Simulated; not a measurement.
# Timings for Cu31O16: r²SCAN and HSE06

The system is a supercell of composition Cu31O16 with a charge of −1 per cell. A run at the HSE06 level (47 atoms, 1×1×1 shifted k mesh) took 22 s, on one NVIDIA H100 GPU and 4 threads of an AMD EPYC 7R13 (Zen 3). Every run below took under a minute.

Cell: 47 atoms, edges of 8.445 Å, angles of 90°, 12.81 Å³ per atom. Single points with forces, populations and analysis of states, computed with an electronic-structure code. Settings: a 1×1×1 shifted k mesh; no spin polarisation; symmetry off. Hardware for each run: one NVIDIA H100 GPU and 4 threads of an AMD EPYC 7R13 (Zen 3).

| Method | Basis | Gap (eV) | Largest force (eV/Å) | Wall time |
| --- | --- | --- | --- | --- |
| r²SCAN | PAW, 500 eV | 1.41 | 0.056 | 4.2 s |
| HSE06 | PAW, 420 eV | 2.71 | 0.166 | 22 s |

No cost ratio is given, since the runs differ in settings. At one k point in this cell, the results of HSE06 may be off.

The HSE06 run was launched with `dft run in.yaml --threads 4 --pin off --max-ram 42750MiB --runs-dir r --events-out ev --progress --plain --backend cuda --devices 0, --max-vram 37GiB`.

Each time is the wall time of a single run on a shared host, where other jobs can slow it. Other jobs may have used the GPU too. The times of the program are those of a development build of December 2026. Gaps lie between the cell's highest filled and lowest empty level on the k mesh. The 1×1×1 mesh is coarse, and a denser one would cost more. The results hold for the settings shown, and need not be converged.
